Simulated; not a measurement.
# ScAl2 at 2 levels of theory: results, times and hardware

The system is a crystal of composition ScAl2. A run at the r²SCAN level (3 atoms, 12×12×14 k mesh) finished in 28 s, on 1 thread of an Intel Xeon 6975P-C (Granite Rapids). Every run below took under a minute.

Cell: 3 atoms, space group P6/mmm, edges of 4.482, 4.482 and 3.173 Å, angles of 90°, 90° and 120°, 18.40 Å³ per atom. Single points with forces, stress, bands on a path, DOS, Bader charges, populations and fields on a grid, run with an electronic-structure code. Settings: a 12×12×14 k mesh; no spin polarisation. Hardware for each run: 1 thread of an Intel Xeon 6975P-C (Granite Rapids).
- PBE (plane waves to 420 eV with PAW): 20 s; no gap, pressure 0.0 GPa
- r²SCAN (plane waves to 500 eV with PAW): 28 s; no gap, pressure −1.0 GPa

No cost ratio is given, since the runs differ in settings.

Starting cell: 3 atoms, space group P6/mmm, edges of 3.586, 3.586 and 4.021 Å, angles of 90°, 90° and 120°, 14.93 Å³ per atom. Relaxation of cell and atoms, run with an electronic-structure code. Settings: plane waves to 500 eV with PAW; a 6×6×6 k mesh; no spin polarisation. r²SCAN took 28 s on 1 thread of an Intel Xeon at 2.7 GHz. Result: relaxed volume 18.10 Å³/atom, no gap.

The r²SCAN (single point) run was launched with `dft run input.yaml --threads 1 --pin off --max-ram 2560MiB --backend cpu --events-out ev --progress --plain --runs-dir out`.

Each time is the wall time of a single run on a host shared with other jobs, which makes it rough. The program was a development build of December 2026, and later builds may differ in speed. The results hold for the settings shown, and need not be converged.
